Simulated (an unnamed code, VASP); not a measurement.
# The cost of calculations on CdSnAs2

The system is a crystal of composition CdSnAs2. A run at the HSE06 level (8 atoms, 4×4×4 k mesh) took 6.1 min in the unnamed code, on one NVIDIA H100 GPU and 2 threads of an AMD EPYC 7R13 (Zen 3).

Cell: 8 atoms, space group I-42d, edges of 7.426 Å, angles of 131.1°, 131.1° and 71.6°, 28.43 Å³ per atom. Single points with forces and stress, computed with the unnamed code. Settings: a 4×4×4 k mesh; no spin polarisation.

| Method | Basis | Gap (eV) | Pressure (GPa) | Largest force (eV/Å) | Wall time | Hardware | Notes |
| --- | --- | --- | --- | --- | --- | --- | --- |
| PBE | PAW, 420 eV | 0.11 | 1.8 | 0.125 | 19 s | 1 thread, Arm Neoverse V1 |  |
| r²SCAN | PAW, 500 eV | 0.09 | −0.1 | 0.004 | 44 s | 2 threads, Intel Xeon at 2.5 GHz (Skylake/Cascade Lake) |  |
| HSE06 | PAW, 420 eV | 0.20 | −0.1 | 0.071 | 6.1 min | 1 × NVIDIA H100 + 2 threads, AMD EPYC 7R13 (Zen 3) | also bands on a path and fields on a grid |
| PBE0 | PAW, 420 eV | 0.73 | −0.3 | 0.082 | 76 s | 1 × NVIDIA H100 + 2 threads, AMD EPYC 7R13 (Zen 3) |  |

No ratio to PBE is drawn for r²SCAN, HSE06 or PBE0, since the runs differ in hardware and settings. From PBE to HSE06 the gap goes from 0.11 to 0.20 eV.

Starting cell: 8 atoms, space group I-42d, edges of 7.393 Å, angles of 131.2°, 131.2° and 71.4°, 27.95 Å³ per atom. Relaxations of cell and atoms, run with VASP 6.6.1. Settings: no spin polarisation.

| Method | Basis | k mesh | Relaxed volume (Å³/atom) | Gap (eV) | Hardware |
| --- | --- | --- | --- | --- | --- |
| PBEsol | PAW (As, Cd, Sn_d), 600 eV | 8×8×8 | 28.04 | 0.10 | 1 MPI rank, AMD EPYC (Zen 5) |
| r²SCAN+rVV10 | PAW (As, Cd, Sn_d), 550 eV | 6×6×6 | 28.08 | 0.06 | 1 MPI rank, Intel Xeon |

r²SCAN+rVV10 includes a first relaxation with PBE.

Each step of the r²SCAN+rVV10 run was launched with `mpirun -np 1 vasp_std > vasp.out`.

Each time is the wall time of a single run on a host shared with other jobs, which makes it rough. Other jobs may have used the GPU too. The times of the unnamed code are those of a development build of December 2026. Gaps are read on the k mesh, which can miss the band edges. Results belong to these settings; their convergence is not shown here.
